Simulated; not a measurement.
What PBE and CCSD(T) cost for CH3Si2

CH3Si2 has 6 atoms, and is taken here as neutral and with spin multiplicity 2. A run at the CCSD(T)/def2-TZVPP level (157 basis functions) finished in 52 s, on 2 threads of an Intel Xeon Platinum 8175M (Skylake).

Neighbour distances: Si–Si 2.53 Å, Si–C 1.75 to 1.79 Å, Si–H 1.51 to 1.60 Å, C–H 1.08 Å. Single points, computed with an electronic-structure code. Settings: def2-TZVPP (157 functions); unrestricted. Each one ran with 2 threads of an Intel Xeon Platinum 8175M (Skylake).

Method     Energy (hartree)  Correlation energy (hartree)  Wall time  Notes
PBE-D4     −618.47180        –                             3.7 s
r²SCAN-D4  −618.73790        –                             6.5 s
B3LYP-D4   −618.86352        –                             5.5 s
PBE0-D4    −618.52478        –                             4.6 s
ωB97M-V    −618.75047        –                             12 s
CCSD(T)    −617.82594        −0.43005                      52 s       11 frozen orbitals

No ratio to PBE-D4 is drawn for the higher levels, because of different settings or searches for a lower state.

The CCSD(T) run was launched with:
    dft run in.yaml --threads 2 --pin off --events-out ev --progress --plain --max-ram 4352MiB

Times are wall-clock times, each measured once on a host shared with other jobs, which makes it rough. The times of the program are those of a development build of December 2026. Unless noted, its times include a search for a lower state from other starts. The results hold for the settings shown, and need not be converged.
